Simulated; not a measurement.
# How long does r²SCAN take for CH2FSSn?

CH2FSSn has 6 atoms, and is taken here as neutral and with spin multiplicity 2. A run at the r²SCAN-D4/def2-SVP level (82 basis functions) finished in 12 s, on 1 thread of an AMD EPYC (Zen 3). Every run below took under a minute.

Neighbour distances: Sn–F 2.07 Å, Sn–C 2.21 Å, C–S 1.56 Å. No bond of normal length joins CFSSn, H and H, which come within 0.81 Å. Single points, run with an electronic-structure code. Settings: unrestricted. Each one ran with 1 thread of an AMD EPYC (Zen 3).

| Method | Basis | Energy (hartree) | Wall time | Notes |
| --- | --- | --- | --- | --- |
| r²SCAN-D4 | def2-SVP (82 functions) | −751.32804 | 12 s | no search from other starts; core potential |
| HF | STO-3G (48 functions) | −6492.90985 | 22 s |  |

No cost ratio is given, since the runs differ in settings. ⟨S²⟩ of the unrestricted determinant reaches 1.31, against 0.75 for a pure spin state.

The r²SCAN-D4/def2-SVP run was launched with `dft run input.yaml --threads 1 --pin off --max-ram 2610MiB --events-out events.jsonl --progress --plain --runs-dir runs`.

Times are wall-clock times, each measured once on a shared host, where other jobs can slow it. The program was a development build of December 2026, and later builds may differ in speed. Unless noted, its times include a search for a lower state from other starts. The results hold for the settings shown, and need not be converged.
